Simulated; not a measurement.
# Timings for TiCrAs2: PBE and r²SCAN

The system is a crystal of composition TiCrAs2. A relaxation of cell and atoms at the r²SCAN level (4 atoms, 15×15×8 k mesh) needed 14 min, on 1 thread of an Arm Neoverse V1.

Starting cell: 4 atoms, space group P-3m1, edges of 3.640, 3.640 and 5.936 Å, angles of 90°, 90° and 120°, 17.03 Å³ per atom. Relaxations of cell and atoms, computed with an electronic-structure code. Further output: populations. Settings: a 15×15×8 k mesh; spin-polarised.

| Method | Basis | Relaxed volume (Å³/atom) | Gap (eV) | Net moment (μB) | Wall time | Hardware |
| --- | --- | --- | --- | --- | --- | --- |
| PBE | PAW, 420 eV | 17.01 | none | 2.68 | 2.5 min | 1 thread, Intel Xeon 6975P-C (Granite Rapids) |
| r²SCAN | PAW, 500 eV | 17.21 | none | 3.46 | 14 min | 1 thread, Arm Neoverse V1 |

No cost ratio is given, since the runs differ in hardware and settings.

The r²SCAN run was launched with `dft run input.yaml --threads 1 --pin off --max-ram 2560MiB --backend cpu --events-out ev --progress --plain --runs-dir out`.

Each time is the wall time of a single run on a host shared with other jobs, which makes it rough. The times of the program are those of a development build of December 2026. With spin, its times can include a search for a lower state. Some runs may not have reached the lowest state. Results belong to these settings; their convergence is not shown here.
